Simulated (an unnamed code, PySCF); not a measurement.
# Timings for GaI3: PBE, CCSD(T) and more

GaI3 has 4 atoms, and is taken here as neutral and with spin multiplicity 1. A run at the CCSD(T)/def2-QZVPP level (314 basis functions) finished in 12 s in the unnamed code, on one NVIDIA H100 GPU and 4 threads of an AMD EPYC 7R13 (Zen 3).

Neighbour distances: Ga–I 2.47 Å. Single points, run with the unnamed code. Settings: no search from other starts; core potential; started from an earlier run. Hardware for each run: 2 threads of an Intel Xeon Platinum 8488C (Sapphire Rapids).

| Method | Basis | Energy (hartree) | Correlation energy (hartree) | HOMO–LUMO gap (eV) | Wall time | Notes |
| --- | --- | --- | --- | --- | --- | --- |
| BLYP-D4 | def2-TZVP (198 functions) | −2818.06611 | – | 3.19 | 2.6 s |  |
| revPBE-D4 | def2-TZVP (198 functions) | −2818.14126 | – | 3.37 | 2.4 s |  |
| B97M-V | def2-TZVP (198 functions) | −2817.72919 | – | 3.90 | 9.5 s |  |
| r²SCAN-D4 | def2-TZVP (198 functions) | −2818.49162 | – | 3.79 | 6.0 s |  |
| HF | def2-TZVP (198 functions) | −2813.41412 | – | 10.94 | 6.5 s |  |
| B3LYP-D4 | def2-TZVP (198 functions) | −2818.49323 | – | 4.69 | 5.5 s |  |
| HSE06-D4 | def2-TZVP (198 functions) | −2817.94202 | – | 4.47 | 7.0 s |  |
| PBE0-D4 | def2-TZVP (198 functions) | −2817.94663 | – | 5.21 | 6.0 s |  |
| PBE-QIDH | def2-TZVP (198 functions) | −2817.14764 | – | – | 11 s | 21 frozen orbitals |
| MP2 | def2-TZVP (198 functions) | −2815.10969 | −1.69552 | – | 7.5 s | 21 frozen orbitals |
| RPA@PBE | def2-TZVP (198 functions) | −2815.48620 | −2.13366 | – | 11 s | 21 frozen orbitals |
| CCSD(T) | def2-SVP (110 functions) | −2813.71575 | −0.57904 | – | 19 s | 21 frozen orbitals |

No ratio to BLYP-D4/def2-TZVP is drawn for the higher levels, because of different settings or a start from an earlier run.

Neighbour distances: Ga–I 2.47 Å. Single points, run with the unnamed code. Settings: def2-QZVPP (314 functions); core potential. Hardware for each run: one NVIDIA H100 GPU and 4 threads of an AMD EPYC 7R13 (Zen 3).

| Method | Energy (hartree) | Wall time |
| --- | --- | --- |
| MP2 | −2815.91232 | 3.0 s |
| CCSD(T) | −2815.79542 | 12 s |

No ratio is drawn from the two times, because of a GPU on a shared host.

Neighbour distances: Ga–I 2.47 Å. Single points, computed with PySCF 2.14.0. Settings: def2-TZVPP (198 functions); density fitting; core potential. Each one ran with 2 threads of an AMD EPYC 7R43 (Zen 3).

| Method | Energy (hartree) | HOMO–LUMO gap (eV) | Notes |
| --- | --- | --- | --- |
| PBE-D4 | −2817.82939 | 3.33 |  |
| r²SCAN-D4 | −2818.49158 | 3.81 |  |
| ωB97M-V | −2817.99563 | 9.10 |  |
| PBE-QIDH | −2816.96734 | – | 26 frozen orbitals |

The PBE-QIDH/def2-TZVPP run was launched with `python input.py`.

Times are wall-clock times, each measured once on a shared host, where other jobs can slow it. Other jobs may have used the GPU too. The unnamed code was a development build of December 2026, and later builds may differ in speed. Unless noted, its times include a search for a lower state from other starts. Results belong to these settings; their convergence is not shown here.
